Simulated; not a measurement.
# Timings for C2HFLi: PBE0 and CCSD(T)

C2HFLi (SMILES [Li][C]=CF) has 5 atoms, and is taken here as neutral and with spin multiplicity 2. A run at the CCSD(T)/def2-TZVP level (113 basis functions) took 23 s, on 2 threads of an Arm Neoverse V1. Every run below took under a minute.

Neighbour distances: C–F 1.39 Å, C–C 1.31 Å, Li–C 1.87 Å, C–H 1.09 Å. Single points, run with an electronic-structure code. Settings: unrestricted. Each one ran with 2 threads of an Arm Neoverse V1.

| Method | Basis | Energy (hartree) | Correlation energy (hartree) | Dipole (D) | Wall time | Notes |
| --- | --- | --- | --- | --- | --- | --- |
| PBE0 | def2-TZVPD (140 functions) | −183.93477 | – | 7.09 | 3.3 s | also forces |
| CCSD(T) | def2-TZVP (113 functions) | −183.80071 | −0.61164 | – | 23 s | 3 frozen orbitals |

No cost ratio is given, since the runs differ in settings.

The CCSD(T)/def2-TZVP run was launched with `dft run input.yaml --threads 2 --pin off --max-ram 4350MiB --events-out events.jsonl --progress --plain --runs-dir runs`.

Times are wall-clock times, each measured once on a host shared with other jobs, which makes it rough. The program was a development build of December 2026, and later builds may differ in speed. Unless noted, its times include a search for a lower state from other starts. Results belong to these settings; their convergence is not shown here.
